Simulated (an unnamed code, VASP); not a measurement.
BaSr3Ti4O12: PBEsol and HSE06

The system is an interface cell of composition BaSr3Ti4O12. A run at the HSE06 level (20 atoms, 4×4×1 k mesh) finished in 57 s in the unnamed code, on 7 threads of an Arm Neoverse V2.

Cell: 20 atoms, edges of 3.891, 3.891 and 15.697 Å, angles of 90°. Single point with forces, populations and analysis of states, run with the unnamed code. Settings: plane waves to 420 eV with PAW; a 4×4×1 k mesh; no spin polarisation. HSE06 took 57 s on 7 threads of an Arm Neoverse V2. Result: gap 3.31 eV, largest force 0.078 eV/Å.

The cell is the same as above. Single point with forces, stress and fields on a grid, computed with VASP 6.6.1. Settings: plane waves to 520 eV with PAW (Ba_sv, O, Sr_sv, Ti_sv); a 5×5×1 k mesh; no spin polarisation; PBEsol. Result: gap 1.87 eV, largest force 0.044 eV/Å.

The HSE06 run was launched with:
    dft run in.yaml --threads 7 --pin off --max-ram 13300MiB --runs-dir r --events-out ev --progress --plain

Each time is the wall time of a single run on a shared host, where other jobs can slow it. The unnamed code was a development build of December 2026, and later builds may differ in speed. Gaps lie between the cell's highest filled and lowest empty level on the k mesh. Results belong to these settings; their convergence is not shown here.
